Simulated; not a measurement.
The cost of calculations on Li21

Li21 has 21 atoms, and is taken here with a charge of −1 and with spin multiplicity 1. A run at the B2PLYP/def2-TZVPD level (357 basis functions) took 45 s, on 4 threads of an Arm Neoverse V2, building on an earlier run.

Neighbour distances: Li–Li 2.57 to 3.19 Å. Single points, run with an electronic-structure code. Settings: def2-TZVPD (357 functions); no search from other starts; started from an earlier run. Each run used 4 threads of an Arm Neoverse V2.

Method  Energy (hartree)  HOMO–LUMO gap (eV)  Wall time  Notes
PBE     −157.61110        0.33                14 s       also forces
r²SCAN  −157.94944        0.38                24 s
PBE0    −157.68342        1.10                29 s
B2PLYP  −157.85118        –                   45 s       no frozen orbitals

No ratio to PBE is drawn for r²SCAN, PBE0 or B2PLYP, since the runs differ in settings.

The B2PLYP run was launched with:
    dft run in.yaml --threads 4 --pin off --events-out ev --progress --plain --max-ram 4787MiB

Each time is the wall time of a single run on a host shared with other jobs, which makes it rough. The program was a development build of December 2026, and later builds may differ in speed. Results belong to these settings; their convergence is not shown here.
